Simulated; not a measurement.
How long does r²SCAN take for CH5BeNaSn?

CH5BeNaSn has 9 atoms, and is taken here as neutral and with spin multiplicity 1. A run at the r²SCAN-D4/def2-SVP level (89 basis functions) finished in 0.92 s, on 2 threads of an Intel Xeon 6975P-C (Granite Rapids). Every run below took under ten seconds.

Neighbour distances include: Na–Sn 3.26 Å, Sn–C 2.08 Å, Be–Sn 2.85 Å, Na–C 2.98 Å. Single points, computed with an electronic-structure code. Each one ran with 2 threads of an Intel Xeon 6975P-C (Granite Rapids).

Method     Basis                    Energy (hartree)  Wall time  Notes
r²SCAN-D4  def2-SVP (89 functions)  −432.31489        0.92 s     no search from other starts; core potential
HF         STO-3G (51 functions)    −6177.86591       0.30 s

No cost ratio is given, since the runs differ in settings.

The r²SCAN-D4/def2-SVP run was launched with:
    dft run input.yaml --threads 2 --pin off --max-ram 4350MiB --events-out events.jsonl --progress --plain --runs-dir runs

Times are wall-clock times, each measured once on a host shared with other jobs, which makes it rough. The program was a development build of December 2026, and later builds may differ in speed. Unless noted, its times include a search for a lower state from other starts. The results hold for the settings shown, and need not be converged.
